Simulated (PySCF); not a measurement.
# Timings for C5H5Br2Hf: PBE and ωB97X

C5H5Br2Hf has 13 atoms, and is taken here with a charge of +1 and with spin multiplicity 1. A run at the ωB97X level (191 basis functions) took 24 s in PySCF, on 4 threads of an Arm Neoverse V1, building on an earlier run. Every run below took under a minute.

Neighbour distances: Hf–Br 2.45 Å, Hf–C 2.44 to 2.47 Å, C–C 1.42 to 1.43 Å, C–H 1.09 Å. Single points with forces, run with PySCF 2.14.0. Settings: Hf def2-SVP with ECP60, C def2-SVP, H def2-SVP, Br def2-SVP (191 functions); density fitting; started from an earlier run. Each one ran with 4 threads of an Arm Neoverse V1.
- PBE: 16 s; energy −5388.01078 hartree, HOMO–LUMO gap 2.28 eV
- ωB97X: 24 s; energy −5389.02492 hartree, HOMO–LUMO gap 8.34 eV

No cost ratio is given, because of a start from an earlier run.

The ωB97X run was launched with `OMP_NUM_THREADS=4 python run.py`.

Times are wall-clock times, each measured once on a host shared with other jobs, which makes it rough. The results hold for the settings shown, and need not be converged.
